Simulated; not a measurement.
# The cost of calculations on SnGeSiH2O

SnGeSiH2O (SMILES [O+]1=[Ge-][SiH]=[SnH]1) has 6 atoms, and is taken here as neutral and with spin multiplicity 1. A run at the r²SCAN-D4/def2-SVP level (100 basis functions) needed 7.2 s, on 1 thread of an Arm Neoverse N1.

Neighbour distances include: Sn–Si 2.62 Å, Sn–O 2.29 Å, Ge–Si 2.44 Å, Ge–O 1.68 Å. Single points, computed with an electronic-structure code. Hardware for each run: 1 thread of an Arm Neoverse N1.
- r²SCAN-D4 (def2-SVP, 100 functions; no search from other starts; core potential): 7.2 s; energy −2656.80030 hartree, HOMO–LUMO gap 2.40 eV
- HF (STO-3G, 61 functions): 2.8 s; energy −8375.56387 hartree

No cost ratio is given, since the runs differ in settings.

The r²SCAN-D4/def2-SVP run was launched with `dft run input.yaml --threads 1 --pin off --max-ram 2610MiB --events-out events.jsonl --progress --plain --runs-dir runs`.

Each time is the wall time of a single run on a shared host, where other jobs can slow it. The program was a development build of December 2026, and later builds may differ in speed. Unless noted, its times include a search for a lower state from other starts. Results belong to these settings; their convergence is not shown here.
